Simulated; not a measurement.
The cost of calculations on CH6FSi

CH6FSi has 9 atoms, and is taken here as neutral and with spin multiplicity 2. A geometry optimisation at the B3LYP-D4/def2-SVP level (76 basis functions) finished in 16 s, on 2 threads of an Arm Neoverse V1. Every run below took under a minute.

Neighbour distances at the start: Si–F 1.62 Å, Si–C 1.87 Å, Si–H 1.49 Å, C–H 1.10 Å. No bond of normal length joins CH5FSi and H, which come within 2.13 Å. Geometry optimisation, computed with an electronic-structure code. Settings: def2-SVP (76 functions); unrestricted. B3LYP-D4 took 16 s on 2 threads of an Arm Neoverse V1. Result: energy −430.84143 hartree, dipole 1.84 D.

Neighbour distances at the start: Si–F 1.62 Å, Si–C 1.89 Å, Si–H 1.46 to 1.50 Å, C–H 1.10 to 1.11 Å. No bond of normal length joins CH5FSi and H, which come within 1.97 Å. Geometry optimisation, computed with an electronic-structure code. Settings: 6-31G* (61 functions); unrestricted. revPBE took 39 s on 1 thread of an Arm Neoverse V1. Result: energy −430.87749 hartree, dipole 1.70 D.

The B3LYP-D4/def2-SVP run was launched with:
    dft run input.yaml --threads 2 --pin off --max-ram 3072MiB --backend cpu --events-out ev --progress --plain --runs-dir out

Each time is the wall time of a single run on a host shared with other jobs, which makes it rough. The program was a development build of December 2026, and later builds may differ in speed. Unless noted, its times include a search for a lower state from other starts. Results belong to these settings; their convergence is not shown here.
